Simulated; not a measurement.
C2H5BSe at 11 levels of theory: results, times and hardware

C2H5BSe (SMILES C=CB[SeH]) has 9 atoms, and is taken here as neutral and with spin multiplicity 1. A run at the CCSD(T)/def2-TZVPP level (211 basis functions) finished in 79 s, on 2 threads of an Intel Xeon Platinum 8488C (Sapphire Rapids). Every run below took under five minutes.

Neighbour distances include: B–Se 1.92 Å, C–C 1.34 Å, B–C 1.53 Å, Se–H 1.47 Å. Single points, run with an electronic-structure code. Each one ran with 2 threads of an Intel Xeon Platinum 8488C (Sapphire Rapids).

Method     Basis                       Energy (hartree)  Correlation energy (hartree)  HOMO–LUMO gap (eV)  Dipole (D)  Wall time  Notes
BLYP-D4    def2-TZVPP (211 functions)  −2505.65598       –                             3.65                –           1.9 s
revPBE-D4  def2-TZVPP (211 functions)  −2505.45046       –                             3.69                –           1.8 s
B97M-V     def2-TZVPP (211 functions)  −2505.23641       –                             4.13                –           7.5 s
r²SCAN-D4  def2-TZVPP (211 functions)  −2505.58099       –                             4.06                1.47        3.9 s      also forces
BHLYP-D4   def2-TZVPP (211 functions)  −2505.59199       –                             7.47                –           2.8 s
HSE06-D4   def2-TZVPP (211 functions)  −2505.23930       –                             4.79                –           3.0 s
PBE0-D4    def2-TZVPP (211 functions)  −2505.24335       –                             5.56                –           2.7 s
PBE-QIDH   def2-TZVPP (211 functions)  −2504.90332       –                             –                   –           5.5 s      12 frozen orbitals
MP2        def2-QZVPP (410 functions)  −2504.29488       −1.02729                      –                   –           23 s       12 frozen orbitals
RPA@PBE    def2-TZVPP (211 functions)  −2504.31437       −1.14698                      –                   –           6.0 s      12 frozen orbitals
CCSD(T)    def2-TZVPP (211 functions)  −2503.97971       −0.76392                      –                   –           79 s       12 frozen orbitals

At the same numerical settings on the same kind of machine, PBE-QIDH/def2-TZVPP took about 3.0 times as long as BLYP-D4/def2-TZVPP, RPA@PBE/def2-TZVPP about 3.2 times and CCSD(T)/def2-TZVPP about 43 times. No ratio to BLYP-D4/def2-TZVPP is drawn for r²SCAN-D4/def2-TZVPP or MP2/def2-QZVPP, since the runs differ in settings.

The CCSD(T)/def2-TZVPP run was launched with:
    dft run in.yaml --threads 2 --pin off --events-out ev --progress --plain --max-ram 4352MiB

Times are wall-clock times, each measured once on a host shared with other jobs, which makes it rough. The program was a development build of December 2026, and later builds may differ in speed. Unless noted, its times include a search for a lower state from other starts. Results belong to these settings; their convergence is not shown here.
